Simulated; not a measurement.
# How long does r²SCAN take for SiN2H2F?

SiN2H2F (SMILES N=N[SiH]F) has 6 atoms, and is taken here as neutral and with spin multiplicity 2. A run at the r²SCAN-D4/def2-SVP level (70 basis functions) took 2.8 s, on 1 thread of an Intel Xeon Platinum 8259CL (Cascade Lake).

Neighbour distances include: Si–F 1.60 Å, Si–N 1.64 Å, N–N 1.27 Å, Si–H 1.45 Å. Single points, run with an electronic-structure code. Settings: unrestricted. Each run used 1 thread of an Intel Xeon Platinum 8259CL (Cascade Lake).
- r²SCAN-D4 (def2-SVP, 70 functions; no search from other starts): 2.8 s; energy −499.59041 hartree
- HF (STO-3G, 26 functions): 0.30 s; energy −492.15568 hartree

No cost ratio is given, since the runs differ in settings. ⟨S²⟩ of the unrestricted determinant reaches 1.06, against 0.75 for a pure spin state.

The r²SCAN-D4/def2-SVP run was launched with `dft run input.yaml --threads 1 --pin off --max-ram 2610MiB --events-out events.jsonl --progress --plain --runs-dir runs`.

Times are wall-clock times, each measured once on a host shared with other jobs, which makes it rough. The times of the program are those of a development build of December 2026. Unless noted, its times include a search for a lower state from other starts. Results belong to these settings; their convergence is not shown here.
